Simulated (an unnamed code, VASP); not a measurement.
# Timings for Zn4Al4N4O4: PBEsol, HSE06 and more

The system is an interface cell of composition Zn4Al4N4O4. A run at the HSE06 level (16 atoms, 3×4×1 k mesh) took 15 min in VASP, on one NVIDIA H100 GPU and 4 MPI ranks on an AMD EPYC 7R13 (Zen 3).

Cell: 16 atoms, edges of 4.984, 3.114 and 11.182 Å, angles of 90°. Single points with forces and stress, run with VASP 6.6.1. Settings: plane waves to 520 eV with PAW (Al, N, O, Zn); no spin polarisation.
- PBEsol (4×6×2 mesh; also fields on a grid): 6.7 min with 1 MPI rank on an Intel Xeon; gap 1.91 eV, largest force 0.053 eV/Å
- HSE06 (3×4×1 mesh; PRECFOCK = Fast): 15 min on one NVIDIA H100 GPU and 4 MPI ranks on an AMD EPYC 7R13 (Zen 3); gap 3.32 eV, largest force 0.289 eV/Å

No cost ratio is given, since the runs differ in hardware and settings. The time of HSE06 includes a first step with PBE, which took 44 s. A busy host probably lengthened the run of HSE06.

Another structure of this composition, at the start: 16 atoms, edges of 3.107, 3.107 and 20.783 Å, angles of 90°, 90° and 120°. Relaxation of the atoms and part of the cell, computed with the unnamed code. Further output: populations and fields on a grid. Settings: plane waves to 500 eV with PAW; a 9×9×1 k mesh; no spin polarisation; r²SCAN. Result: gap 1.33 eV.

Each step of the HSE06 run was launched with `mpirun -np 4 vasp_std > vasp.out`.

Each time is the wall time of a single run on a shared host, where other jobs can slow it. Other jobs may have used the GPU too. The unnamed code was a development build of December 2026. Gaps lie between the cell's highest filled and lowest empty level on the k mesh. The results hold for the settings shown, and need not be converged.
